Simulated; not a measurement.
# The cost of calculations on CH3AlBrGa

CH3AlBrGa has 7 atoms, and is taken here as neutral and with spin multiplicity 3, which need not be its ground state. A run at the r²SCAN-D4/def2-SVP level (111 basis functions) needed 3.9 s, on 2 threads of an Intel Xeon at 2.7 GHz. Every run below took under a minute.

Neighbour distances include: Ga–Br 2.77 Å, Al–Br 2.45 Å, Ga–Al 2.66 Å, Ga–C 2.45 Å. Single points, computed with an electronic-structure code. Settings: unrestricted. Each one ran with 2 threads of an Intel Xeon at 2.7 GHz.
- r²SCAN-D4 (def2-SVP, 111 functions; no search from other starts): 3.9 s; energy −4780.61215 hartree
- HF (STO-3G, 53 functions): 14 s; energy −4723.80744 hartree

No ratio is drawn from the two times, since the runs differ in settings. ⟨S²⟩ of the unrestricted determinant reaches 2.27, against 2.00 for a pure spin state.

The r²SCAN-D4/def2-SVP run was launched with `dft run input.yaml --threads 2 --pin off --max-ram 4350MiB --events-out events.jsonl --progress --plain --runs-dir runs`.

Times are wall-clock times, each measured once on a host shared with other jobs, which makes it rough. The program was a development build of December 2026, and later builds may differ in speed. Unless noted, its times include a search for a lower state from other starts. Results belong to these settings; their convergence is not shown here.
